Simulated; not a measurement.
# What LDA and CCSD(T) cost for C10H7Br

C10H7Br (SMILES Brc1cccc2ccccc12) has 18 atoms, and is taken here as neutral and with spin multiplicity 1. A run at the CCSD(T)/def2-TZVPP level (456 basis functions) took 78 s, on one NVIDIA H100 GPU and 4 threads of an AMD EPYC 7R13 (Zen 3). Every run below took under five minutes.

Neighbour distances: C–Br 1.89 Å, C–C 1.37 to 1.43 Å, C–H 1.08 Å. Single points, run with an electronic-structure code. Each run used one NVIDIA H100 GPU and 4 threads of an AMD EPYC 7R13 (Zen 3).

| Method | Basis | Energy (hartree) | Correlation energy (hartree) | HOMO–LUMO gap (eV) | Dipole (D) | Wall time | Notes |
| --- | --- | --- | --- | --- | --- | --- | --- |
| LDA | def2-TZVPP (456 functions) | −2952.49825 | – | 3.25 | – | 8.5 s |  |
| BLYP-D4 | def2-TZVPP (456 functions) | −2959.49778 | – | 3.27 | – | 9.5 s |  |
| B97M-V | def2-TZVPP (456 functions) | −2959.15485 | – | 3.60 | – | 13 s |  |
| r²SCAN-D4 | def2-TZVPP (456 functions) | −2959.35447 | – | 3.54 | 1.74 | 9.5 s | also forces |
| HSE06-D4 | def2-TZVPP (456 functions) | −2958.82679 | – | 4.22 | – | 11 s |  |
| PBE0-D4 | def2-TZVPP (456 functions) | −2958.84502 | – | 4.96 | – | 8.1 s |  |
| r²SCAN0-D4 | def2-TZVPP (456 functions) | −2959.31031 | – | 5.11 | – | 8.5 s |  |
| B2PLYP | def2-TZVPP (456 functions) | −2958.86220 | – | – | – | 12 s | 19 frozen orbitals |
| MP2 | def2-QZVPP (869 functions) | −2957.63508 | −2.25529 | – | – | 16 s | 19 frozen orbitals |
| RPA@PBE | def2-TZVPP (456 functions) | −2958.05719 | −2.84177 | – | – | 17 s | 19 frozen orbitals |
| CCSD(T) | def2-TZVPP (456 functions) | −2957.27535 | −1.96002 | – | – | 78 s | 19 frozen orbitals |

No ratio to LDA/def2-TZVPP is drawn for the higher levels, because of different settings or a GPU on a shared host. A busy host probably lengthened the runs of PBE0-D4/def2-TZVPP and r²SCAN0-D4/def2-TZVPP.

The CCSD(T)/def2-TZVPP run was launched with `dft run in.yaml --threads 4 --pin off --events-out ev --progress --plain --max-ram 66560MiB --backend cuda --devices 0, --max-vram 37GiB`.

Times are wall-clock times, each measured once on a shared host, where other jobs can slow it. Other jobs may have used the GPU too. The program was a development build of December 2026, and later builds may differ in speed. Unless noted, its times include a search for a lower state from other starts. The results hold for the settings shown, and need not be converged.
